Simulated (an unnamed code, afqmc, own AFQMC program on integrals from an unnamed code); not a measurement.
# Timings for WCl: PBE, CCSDT(Q) and more

WCl has 2 atoms, and is taken here as neutral and with spin multiplicity 6, which need not be its ground state. A run at the CCSDT(Q)/def2-TZVPP level (98 basis functions) finished in 22 s in the unnamed code, on one NVIDIA H100 GPU and 2 threads of an AMD EPYC 7R13 (Zen 3).

Neighbour distances: W–Cl 2.23 Å. Single points, computed with the unnamed code. Settings: unrestricted; core potential.

| Method | Basis | Energy (hartree) | Correlation energy (hartree) | Wall time | Hardware | Notes |
| --- | --- | --- | --- | --- | --- | --- |
| PBE | def2-TZVPP (98 functions) | −527.08404 | – | 1.9 s | 1 × NVIDIA H100 + 2 threads, AMD EPYC 7R13 (Zen 3) |  |
| r²SCAN | def2-TZVPP (98 functions) | −527.25370 | – | 3.9 s | 1 × NVIDIA H100 + 2 threads, AMD EPYC 7R13 (Zen 3) |  |
| HF | def2-TZVPP (98 functions) | −525.93819 | – | 4.1 s | 1 thread, AMD EPYC 7R13 (Zen 3) |  |
| B3LYP | def2-TZVPP (98 functions) | −527.26801 | – | 1.6 s | 1 × NVIDIA H100 + 2 threads, AMD EPYC 7R13 (Zen 3) |  |
| PBE0 | def2-TZVPP (98 functions) | −527.08188 | – | 2.7 s | 1 × NVIDIA H100 + 2 threads, AMD EPYC 7R13 (Zen 3) |  |
| ωB97M-V | def2-TZVPP (98 functions) | −527.12084 | – | 3.3 s | 1 × NVIDIA H100 + 2 threads, AMD EPYC 7R13 (Zen 3) |  |
| B2PLYP | def2-TZVPP (98 functions) | −526.90561 | – | 1.7 s | 1 × NVIDIA H100 + 2 threads, AMD EPYC 7R13 (Zen 3) | 9 frozen orbitals |
| RPA@PBE | def2-TZVPP (98 functions) | −526.41307 | −0.50778 | 6.5 s | 1 × NVIDIA H100 + 2 threads, AMD EPYC 7R13 (Zen 3) | 9 frozen orbitals |
| CCSD(T) | def2-TZVPP (98 functions) | −526.25430 | −0.31610 | 4.1 s | 1 × NVIDIA H100 + 2 threads, AMD EPYC 7R13 (Zen 3) | 9 frozen orbitals |
| CCSD(T) | def2-QZVPP (151 functions) | −526.29492 | −0.34252 | 17 s | 1 × NVIDIA H100 + 2 threads, AMD EPYC 7R13 (Zen 3) | 9 frozen orbitals |
| CCSDT(Q) | def2-TZVPP (98 functions) | −526.25574 | −0.31755 | 22 s | 1 × NVIDIA H100 + 2 threads, AMD EPYC 7R13 (Zen 3) | 9 frozen orbitals |

No ratio to PBE/def2-TZVPP is drawn for the higher levels, because of different settings or searches for a lower state. CCSDT(Q)/def2-TZVPP lies 1.44 millihartree below CCSD(T)/def2-TZVPP.

The geometry is the same as above. Single point, run with afqmc (an in-house AFQMC program). Settings: def2-TZVP (77 functions); unrestricted; 13 correlated electrons; integrals made beforehand. AFQMC/CISD (phaseless, with the CISD trial state; statistical error 0.16 millihartree) result: energy −526.23436 hartree.

Another geometry was used too. Neighbour distances: W–Cl 2.27 Å. Single points, run with the unnamed code. Settings: def2-SVP (50 functions); core potential. Each one ran with 1 thread of an Arm Neoverse V1.

| Method | Energy (hartree) | Wall time | Notes |
| --- | --- | --- | --- |
| PBE | −526.91361 | 3.0 s | unrestricted |
| SC-NEVPT2(5,8) | −525.95732 | 7.0 s | frozen core; restricted open-shell; density fitting |

No ratio is drawn from the two times, since the runs differ in settings.

The CCSDT(Q)/def2-TZVPP run was launched with `dft run in.yaml --threads 2 --pin off --events-out ev --progress --plain --max-ram 16896MiB --backend cuda --devices 0, --max-vram 18GiB`.

Each time is the wall time of a single run on a shared host, where other jobs can slow it. Other jobs may have used the GPU too. The times of the unnamed code are those of a development build of December 2026. Unless noted, its times include a search for a lower state from other starts. Results belong to these settings; their convergence is not shown here.
